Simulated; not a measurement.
# How long does CCSD(T) take for C2H9NSSi?

C2H9NSSi (SMILES CC(N)([SiH3])S) has 14 atoms, and is taken here as neutral and with spin multiplicity 1. A run at the CCSD(T)/def2-TZVPP level (303 basis functions) finished in 13 min, on 4 threads of an Arm Neoverse V2.

Neighbour distances include: C–S 1.86 Å, Si–C 1.90 Å, C–N 1.44 Å, C–C 1.52 Å. Single points, run with an electronic-structure code. Each run used 4 threads of an Arm Neoverse V2.

| Method | Basis | Energy (hartree) | Correlation energy (hartree) | HOMO–LUMO gap (eV) | Dipole (D) | Wall time | Notes |
| --- | --- | --- | --- | --- | --- | --- | --- |
| PBE-D4 | def2-TZVPP (303 functions) | −823.63677 | – | 4.57 | 1.01 | 3.3 s | also forces |
| r²SCAN-D4 | def2-TZVPP (303 functions) | −823.99820 | – | 5.16 | 1.03 | 6.5 s | also forces |
| B3LYP-D4 | def2-TZVPP (303 functions) | −824.19703 | – | 6.27 | 0.93 | 7.0 s | also forces |
| PBE0-D4 | def2-TZVPP (303 functions) | −823.71648 | – | 6.74 | – | 4.1 s |  |
| ωB97X-V | def2-TZVPP (303 functions) | −823.98784 | – | 11.14 | – | 11 s |  |
| B2PLYP | def2-TZVPP (303 functions) | −823.75789 | – | – | – | 8.0 s | 13 frozen orbitals |
| MP2 | def2-QZVPP (581 functions) | −822.91855 | −0.94178 | – | – | 30 s | 13 frozen orbitals |
| CCSD(T) | def2-TZVPP (303 functions) | −822.92983 | −0.97992 | – | – | 13 min | 13 frozen orbitals |

With matching settings and hardware, r²SCAN-D4/def2-TZVPP took about 2.0 times as long as PBE-D4/def2-TZVPP, and B3LYP-D4/def2-TZVPP about 2.2 times. No ratio to PBE-D4/def2-TZVPP is drawn for the other higher levels, since the runs differ in settings.

The CCSD(T)/def2-TZVPP run was launched with `dft run in.yaml --threads 4 --pin off --events-out ev --progress --plain --max-ram 10444MiB`.

Times are wall-clock times, each measured once on a shared host, where other jobs can slow it. The program was a development build of December 2026, and later builds may differ in speed. Unless noted, its times include a search for a lower state from other starts. Results belong to these settings; their convergence is not shown here.
